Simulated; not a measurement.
# BeSi27C27: results and run times by method

The system is a supercell of composition BeSi27C27 with a charge of +2 per cell. A run at the HSE06 level (55 atoms, 1×1×1 shifted k mesh) took 19 s, on 8 threads of an Intel Xeon Platinum 8488C (Sapphire Rapids), building on an earlier run. Every run below took under a minute.

Cell: 55 atoms, edges of 9.291 Å, angles of 60°, 10.31 Å³ per atom. Single points with forces, run with an electronic-structure code. Settings: no spin polarisation. Hardware for each run: 8 threads of an Intel Xeon Platinum 8488C (Sapphire Rapids).
- PBE (plane waves to 420 eV with PAW (an earlier set); 2×2×2 shifted mesh; started from an earlier run; also populations and analysis of states): 3.9 s; gap 1.85 eV, largest force 0.015 eV/Å
- r²SCAN (plane waves to 500 eV with PAW (an earlier set); 2×2×2 shifted mesh): 9.6 s; gap 2.21 eV, largest force 0.124 eV/Å
- HSE06 (plane waves to 420 eV with PAW (an earlier set); 1×1×1 shifted mesh; started from an earlier run; also populations and analysis of states): 19 s; largest force 0.270 eV/Å

No ratio to PBE is drawn for r²SCAN or HSE06, since the runs differ in settings. At one k point in this cell, the results of HSE06 may be off.

The HSE06 run was launched with `dft run input.yaml --threads 8 --pin off --max-ram 18841MiB --backend cpu --events-out ev --progress --plain --runs-dir out`.

Times are wall-clock times, each measured once on a shared host, where other jobs can slow it. The times of the program are those of a development build of December 2026. Gaps lie between the cell's highest filled and lowest empty level on the k mesh. The 1×1×1 mesh is coarse, and a denser one would cost more. The results hold for the settings shown, and need not be converged.
